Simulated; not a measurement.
# C5H7ClSi at 2 levels of theory: results, times and hardware

C5H7ClSi (SMILES CC1=C[SiH2]C(Cl)=C1) has 14 atoms, and is taken here as neutral and with spin multiplicity 1. A run at the r²SCAN-D4/def2-SVP level (141 basis functions) needed 3.3 s, on 2 threads of an Intel Xeon Platinum 8259CL (Cascade Lake). Every run below took under ten seconds.

Neighbour distances include: C–Cl 1.72 Å, Si–C 1.88 to 1.90 Å, C–C 1.34 to 1.49 Å, Si–H 1.46 Å. Single points, computed with an electronic-structure code. Each one ran with 2 threads of an Intel Xeon Platinum 8259CL (Cascade Lake).

| Method | Basis | Energy (hartree) | HOMO–LUMO gap (eV) | Wall time | Notes |
| --- | --- | --- | --- | --- | --- |
| r²SCAN-D4 | def2-SVP (141 functions) | −943.85187 | 3.30 | 3.3 s | no search from other starts |
| HF | STO-3G (50 functions) | −931.25191 | – | 0.50 s |  |

No cost ratio is given, since the runs differ in settings.

The r²SCAN-D4/def2-SVP run was launched with `dft run input.yaml --threads 2 --pin off --max-ram 5220MiB --events-out events.jsonl --progress --plain --runs-dir runs`.

Each time is the wall time of a single run on a host shared with other jobs, which makes it rough. The program was a development build of December 2026, and later builds may differ in speed. Unless noted, its times include a search for a lower state from other starts. The results hold for the settings shown, and need not be converged.
